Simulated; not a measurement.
# Timings for SiH3SO: PBE, CCSD(T) and more

SiH3SO has 6 atoms, and is taken here with a charge of +1 and with spin multiplicity 1. A run at the CCSD(T)/def2-TZVPP level (157 basis functions) needed 17 s, on 2 threads of an Arm Neoverse V2. Every run below took under a minute.

Neighbour distances include: Si–S 2.18 Å, S–O 1.68 Å, Si–O 1.67 Å, S–H 1.36 Å. Single points, run with an electronic-structure code. Settings: def2-TZVPP (157 functions). Each one ran with 2 threads of an Arm Neoverse V2.
- PBE-D4: 1.4 s; energy −764.06825 hartree
- r²SCAN-D4: 3.4 s; energy −764.37178 hartree
- B3LYP-D4: 2.1 s; energy −764.50476 hartree
- PBE0-D4: 2.0 s; energy −764.12162 hartree, HOMO–LUMO gap 7.17 eV
- ωB97M-V: 6.5 s; energy −764.39471 hartree
- CCSD(T) (11 frozen orbitals): 17 s; energy −763.41301 hartree, correlation energy −0.57229 hartree

At the same numerical settings on the same kind of machine, r²SCAN-D4 took about 2.5 times as long as PBE-D4, ωB97M-V about 4.8 times and CCSD(T) about 13 times.

The CCSD(T) run was launched with `dft run in.yaml --threads 2 --pin off --events-out ev --progress --plain --max-ram 4352MiB`.

Each time is the wall time of a single run on a host shared with other jobs, which makes it rough. The program was a development build of December 2026, and later builds may differ in speed. Unless noted, its times include a search for a lower state from other starts. Results belong to these settings; their convergence is not shown here.
